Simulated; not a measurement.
# What PBE and r²SCAN cost for CsGeI3

The system is a crystal of composition CsGeI3. A relaxation of cell and atoms at the r²SCAN level (5 atoms, 6×6×6 k mesh) took 46 s, on 4 threads of an AMD EPYC 7R43 (Zen 3).

Starting cell: 5 atoms, space group R-3m, edges of 5.983 Å, angles of 88.6°, 42.79 Å³ per atom. Relaxations of cell and atoms, run with an electronic-structure code. Settings: a 6×6×6 k mesh; no spin polarisation.

| Method | Basis | Relaxed volume (Å³/atom) | Gap (eV) | Wall time | Hardware | Notes |
| --- | --- | --- | --- | --- | --- | --- |
| LDA | PAW, 420 eV | 38.22 | 0.18 | 27 s | 4 threads, Intel Xeon Platinum 8375C (Ice Lake) |  |
| PBE | PAW, 420 eV | 43.22 | 0.65 | 23 s | 4 threads, Intel Xeon Platinum 8375C (Ice Lake) |  |
| r²SCAN | PAW (an earlier set), 500 eV | 42.01 | 0.60 | 46 s | 4 threads, AMD EPYC 7R43 (Zen 3) | also fields on a grid |

No ratio to PBE is drawn for r²SCAN, since the runs differ in hardware and settings.

The r²SCAN run was launched with `dft run input.yaml --threads 4 --pin off --max-ram 10240MiB --backend cpu --events-out ev --progress --plain --runs-dir out`.

Times are wall-clock times, each measured once on a host shared with other jobs, which makes it rough. The times of the program are those of a development build of December 2026. Gaps are read on the k mesh, which can miss the band edges. The results hold for the settings shown, and need not be converged.
